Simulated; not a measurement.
# What PBE and HSE06 cost for Si48C47

The system is a supercell of composition Si48C47 with a charge of +2 per cell. A run at the HSE06 level (95 atoms, 1×1×1 shifted k mesh) needed 8.0 min, on 7 threads of an Arm Neoverse V2. Every run below took under ten minutes.

Cell: 95 atoms, edges of 9.234, 10.663 and 10.076 Å, angles of 90°, 10.44 Å³ per atom. Single points with forces, populations and analysis of states, computed with an electronic-structure code. Settings: a 1×1×1 shifted k mesh; no spin polarisation; symmetry off.

| Method | Basis | Gap (eV) | Largest force (eV/Å) | Wall time | Hardware |
| --- | --- | --- | --- | --- | --- |
| LDA | PAW, 420 eV | 1.90 | 0.167 | 9.7 s | 1 × NVIDIA H100 + 5 threads, AMD EPYC 7R13 (Zen 3) |
| PBE | PAW, 420 eV | 1.94 | 0.051 | 12 s | 1 × NVIDIA H100 + 5 threads, AMD EPYC 7R13 (Zen 3) |
| r²SCAN | PAW, 500 eV | 2.21 | 0.147 | 74 s | 7 threads, Arm Neoverse V2 |
| HSE06 | PAW, 420 eV | – | 0.208 | 8.0 min | 7 threads, Arm Neoverse V2 |
| PBE0 | PAW, 420 eV | – | 0.222 | 42 s | 1 × NVIDIA H100 + 5 threads, AMD EPYC 7R13 (Zen 3) |

No ratio to PBE is drawn for r²SCAN, HSE06 or PBE0, because of different hardware or settings or a GPU on a shared host. At one k point in this cell, the results of HSE06 and PBE0 may be off. A busy host probably lengthened the run of PBE.

The PBE0 run was launched with `dft run in.yaml --threads 5 --pin off --max-ram 61750MiB --runs-dir r --events-out ev --progress --plain --backend cuda --devices 0, --max-vram 37GiB`.

Each time is the wall time of a single run on a host shared with other jobs, which makes it rough. Other jobs may have used the GPU too. The times of the program are those of a development build of December 2026. Gaps lie between the cell's highest filled and lowest empty level on the k mesh. The results hold for the settings shown, and need not be converged.
